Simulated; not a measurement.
# How long does r²SCAN take for C2HK2O?

C2HK2O has 6 atoms, and is taken here as neutral and with spin multiplicity 2. A run at the r²SCAN-D4/def2-SVP level (95 basis functions) took 6.3 s, on 2 threads of an Arm Neoverse V1. Every run below took under ten seconds.

Neighbour distances include: K–K 3.64 Å, K–O 2.21 Å, K–C 2.75 to 3.25 Å, C–O 1.24 Å. Single points, computed with an electronic-structure code. Settings: unrestricted. Each one ran with 2 threads of an Arm Neoverse V1.

| Method | Basis | Energy (hartree) | Wall time | Notes |
| --- | --- | --- | --- | --- |
| r²SCAN-D4 | def2-SVP (95 functions) | −1351.44488 | 6.3 s | no search from other starts |
| HF | STO-3G (42 functions) | −1335.31622 | 0.97 s |  |

No cost ratio is given, since the runs differ in settings.

The r²SCAN-D4/def2-SVP run was launched with `dft run input.yaml --threads 2 --pin off --max-ram 4350MiB --events-out events.jsonl --progress --plain --runs-dir runs`.

Times are wall-clock times, each measured once on a shared host, where other jobs can slow it. The times of the program are those of a development build of December 2026. Unless noted, its times include a search for a lower state from other starts. Results belong to these settings; their convergence is not shown here.
